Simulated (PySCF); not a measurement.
# InI2Cl: results and run times by method

InI2Cl has 4 atoms, and is taken here as neutral and with spin multiplicity 1. A run at the CCSD(T)/def2-SVP level (96 basis functions) finished in 82 s in PySCF, on 2 threads of an Arm Neoverse V1. Every run below took under five minutes.

Neighbour distances: In–I 2.63 Å, In–Cl 2.31 Å. Single points, computed with PySCF 2.14.0. Settings: density fitting; core potential. Each run used 2 threads of an Arm Neoverse V1.

| Method | Basis | Energy (hartree) | Correlation energy (hartree) | HOMO–LUMO gap (eV) | Dipole (D) | Wall time | Notes |
| --- | --- | --- | --- | --- | --- | --- | --- |
| PBE-D4 | def2-TZVPP (192 functions) | −1245.72907 | – | 3.16 | 1.10 | 21 s |  |
| SVWN5 | def2-TZVPP (192 functions) | −1243.33549 | – | 3.02 | 1.12 | 16 s |  |
| r²SCAN-D4 | def2-TZVPP (192 functions) | −1246.21136 | – | 3.61 | 1.12 | 38 s |  |
| B3LYP-D4 | def2-TZVPP (192 functions) | −1246.21283 | – | 4.53 | 1.13 | 18 s |  |
| PBE0-D4 | def2-TZVPP (192 functions) | −1245.81773 | – | 5.06 | 1.13 | 18 s |  |
| ωB97M-V | def2-TZVPP (192 functions) | −1245.82825 | – | 8.98 | 1.06 | 78 s |  |
| B2PLYP | def2-TZVPP (192 functions) | −1245.25822 | – | – | – | 21 s | 17 frozen orbitals |
| MP2 | def2-TZVPP (192 functions) | −1243.67222 | −1.44301 | – | – | 9.0 s | 17 frozen orbitals |
| CCSD(T) | def2-SVP (96 functions) | −1242.52542 | −0.47984 | – | – | 82 s | 17 frozen orbitals |

On like hardware and at like settings, ωB97M-V/def2-TZVPP took about 3.7 times as long as PBE-D4/def2-TZVPP, B2PLYP/def2-TZVPP about as long and MP2/def2-TZVPP about 0.43 times. A ratio under one can come from fewer iterations or a quieter host. No ratio to PBE-D4/def2-TZVPP is drawn for CCSD(T)/def2-SVP, since the runs differ in settings.

The CCSD(T)/def2-SVP run was launched with `python input.py`.

Each time is the wall time of a single run on a host shared with other jobs, which makes it rough. Results belong to these settings; their convergence is not shown here.
